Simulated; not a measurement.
# The cost of calculations on C3H7AlSi

C3H7AlSi has 12 atoms, and is taken here as neutral and with spin multiplicity 1. A run at the CCSD(T)/def2-TZVPP level (275 basis functions) needed 2.4 min, on 4 threads of an Arm Neoverse V1. Every run below took under five minutes.

Neighbour distances include: Si–C 1.86 to 2.33 Å, Al–C 1.95 Å, C–C 1.36 to 1.54 Å, Si–H 1.49 Å. Single points, computed with an electronic-structure code. Hardware for each run: 4 threads of an Arm Neoverse V1.

| Method | Basis | Energy (hartree) | Correlation energy (hartree) | HOMO–LUMO gap (eV) | Dipole (D) | Wall time | Notes |
| --- | --- | --- | --- | --- | --- | --- | --- |
| PBE-D4 | def2-TZVPP (275 functions) | −650.00218 | – | 3.27 | 0.32 | 3.1 s | also forces |
| r²SCAN-D4 | def2-TZVPP (275 functions) | −650.32024 | – | 3.68 | 0.31 | 6.0 s | also forces |
| B3LYP-D4 | def2-TZVPP (275 functions) | −650.51572 | – | 4.86 | 0.28 | 6.0 s | also forces |
| PBE0-D4 | def2-TZVPP (275 functions) | −650.07124 | – | 5.24 | – | 3.7 s |  |
| ωB97X-V | def2-TZVPP (275 functions) | −650.33033 | – | 9.46 | – | 9.0 s |  |
| B2PLYP | def2-TZVPP (275 functions) | −650.09834 | – | – | – | 7.0 s | 13 frozen orbitals |
| MP2 | def2-QZVPP (521 functions) | −649.28237 | −0.72838 | – | – | 28 s | 13 frozen orbitals |
| CCSD(T) | def2-TZVPP (275 functions) | −649.30035 | −0.76755 | – | – | 2.4 min | 13 frozen orbitals |

At the same numerical settings on the same kind of machine, r²SCAN-D4/def2-TZVPP took about 1.9 times as long as PBE-D4/def2-TZVPP, and B3LYP-D4/def2-TZVPP about 1.9 times. No ratio to PBE-D4/def2-TZVPP is drawn for the other higher levels, since the runs differ in settings.

The CCSD(T)/def2-TZVPP run was launched with `dft run in.yaml --threads 4 --pin off --events-out ev --progress --plain --max-ram 10444MiB`.

Times are wall-clock times, each measured once on a shared host, where other jobs can slow it. The program was a development build of December 2026, and later builds may differ in speed. Unless noted, its times include a search for a lower state from other starts. The results hold for the settings shown, and need not be converged.
